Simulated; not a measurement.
# C4H8BNSi: results and run times by method

C4H8BNSi (SMILES B[SiH]1C=CC(N)=C1) has 15 atoms, and is taken here as neutral and with spin multiplicity 1. A run at the r²SCAN-D4/def2-SVP level (142 basis functions) took 1.6 s, on 2 threads of an Intel Xeon 6975P-C (Granite Rapids). Every run below took under ten seconds.

Neighbour distances include: Si–C 1.88 to 1.90 Å, B–Si 1.95 Å, C–N 1.38 Å, C–C 1.33 to 1.46 Å. Single points, computed with an electronic-structure code. Each one ran with 2 threads of an Intel Xeon 6975P-C (Granite Rapids).

| Method | Basis | Energy (hartree) | HOMO–LUMO gap (eV) | Wall time | Notes |
| --- | --- | --- | --- | --- | --- |
| r²SCAN-D4 | def2-SVP (142 functions) | −525.82591 | 2.06 | 1.6 s | no search from other starts |
| HF | STO-3G (47 functions) | −517.91261 | – | 0.20 s |  |

No ratio is drawn from the two times, since the runs differ in settings.

The r²SCAN-D4/def2-SVP run was launched with `dft run input.yaml --threads 2 --pin off --max-ram 5220MiB --events-out events.jsonl --progress --plain --runs-dir runs`.

Each time is the wall time of a single run on a host shared with other jobs, which makes it rough. The times of the program are those of a development build of December 2026. Unless noted, its times include a search for a lower state from other starts. Results belong to these settings; their convergence is not shown here.
